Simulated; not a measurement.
# C3H9O3Sm: results and run times by method

C3H9O3Sm has 16 atoms, and is taken here with a charge of −1 and with spin multiplicity 5, which need not be its ground state. A run at the PBE0-D4/def2-TZVP level (333 basis functions) took 5.8 min, on 4 threads of an Intel Xeon at 2.5 GHz.

Neighbour distances: Sm–O 2.12 Å, C–O 1.38 Å, C–H 1.12 Å. Single points, run with an electronic-structure code. Settings: def2-TZVP (333 functions); unrestricted; no search from other starts; core potential. Hardware for each run: 4 threads of an Intel Xeon at 2.5 GHz.
- PBE-D4 (started from an earlier run): 62 s; energy −1003.31371 hartree
- PBE0-D4: 5.8 min; energy −1003.24533 hartree

No ratio is drawn from the two times, since the runs differ in settings. The highest filled level lies above zero in at least one run, where the extra charge is then held only by the finite basis. ⟨S²⟩ of the unrestricted determinant reaches 7.06, against 6.00 for a pure spin state.

The PBE0-D4 run was launched with `dft run in.yaml --threads 4 --pin off --events-out ev --progress --plain --max-ram 6963MiB`.

Times are wall-clock times, each measured once on a shared host, where other jobs can slow it. The program was a development build of December 2026, and later builds may differ in speed. The results hold for the settings shown, and need not be converged.
